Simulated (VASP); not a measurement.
# CaMg at 2 levels of theory: results, times and hardware

The system is a crystal of composition CaMg. A run at the r²SCAN level (2 atoms, 12×12×12 k mesh) needed 3.2 min in VASP, with 1 MPI rank on an Intel Xeon 6975P-C (Granite Rapids).

Cell: 2 atoms, space group P4/mmm, edges of 4.027, 4.027 and 3.862 Å, angles of 90°, 31.32 Å³ per atom. Single points with forces and stress, run with VASP 6.6.1. Settings: plane waves to 520 eV with PAW (Ca_sv, Mg); no spin polarisation. Each run used 1 MPI rank on an Intel Xeon 6975P-C (Granite Rapids).
- PBE (4×4×6 mesh; also fields on a grid): 16 s; no gap, pressure −0.1 GPa
- r²SCAN (12×12×12 mesh): 3.2 min; no gap, pressure 0.0 GPa

No cost ratio is given, since the runs differ in settings. The time of r²SCAN includes a first step with PBE, which took 38 s.

Each step of the r²SCAN run was launched with `mpirun -np 1 vasp_std > vasp.out`.

Each time is the wall time of a single run on a host shared with other jobs, which makes it rough. The results hold for the settings shown, and need not be converged.
